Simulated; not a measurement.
# Timings for C2H10B2: PBE, PBE0 and more

C2H10B2 has 14 atoms, and is taken here with a charge of −1 and with spin multiplicity 2. A run at the PBE0-D4/def2-TZVPD level (238 basis functions) needed 23 s, on 4 threads of an AMD EPYC 7R43 (Zen 3), building on an earlier run. Every run below took under a minute.

Neighbour distances: B–C 1.58 Å, B–B 1.79 Å, C–H 1.10 Å, B–H 1.21 to 1.37 Å. Single points, run with an electronic-structure code. Settings: unrestricted; no search from other starts.

| Method | Basis | Energy (hartree) | Correlation energy (hartree) | Wall time | Hardware | Notes |
| --- | --- | --- | --- | --- | --- | --- |
| PBE-D4 | def2-TZVPD (238 functions) | −131.74627 | – | 17 s | 4 threads, AMD EPYC 7R43 (Zen 3) | started from an earlier run |
| r²SCAN-D4 | def2-TZVPD (238 functions) | −131.85960 | – | 28 s | 4 threads, AMD EPYC 7R43 (Zen 3) | started from an earlier run |
| PBE0-D4 | def2-TZVPD (238 functions) | −131.77894 | – | 23 s | 4 threads, AMD EPYC 7R43 (Zen 3) | started from an earlier run |
| MP2 | 6-31G* (76 functions) | −131.25455 | −0.46284 | 0.70 s | 2 threads, Arm Neoverse V1 | 4 frozen orbitals |

No ratio to PBE-D4/def2-TZVPD is drawn for r²SCAN-D4/def2-TZVPD, PBE0-D4/def2-TZVPD or MP2/6-31G*, because of different hardware or settings or a start from an earlier run. The highest filled level lies above zero in at least one run, where the extra charge is then held only by the finite basis.

The PBE0-D4/def2-TZVPD run was launched with `dft run in.yaml --threads 4 --pin off --events-out ev --progress --plain --max-ram 3916MiB`.

Each time is the wall time of a single run on a shared host, where other jobs can slow it. The program was a development build of December 2026, and later builds may differ in speed. Results belong to these settings; their convergence is not shown here.
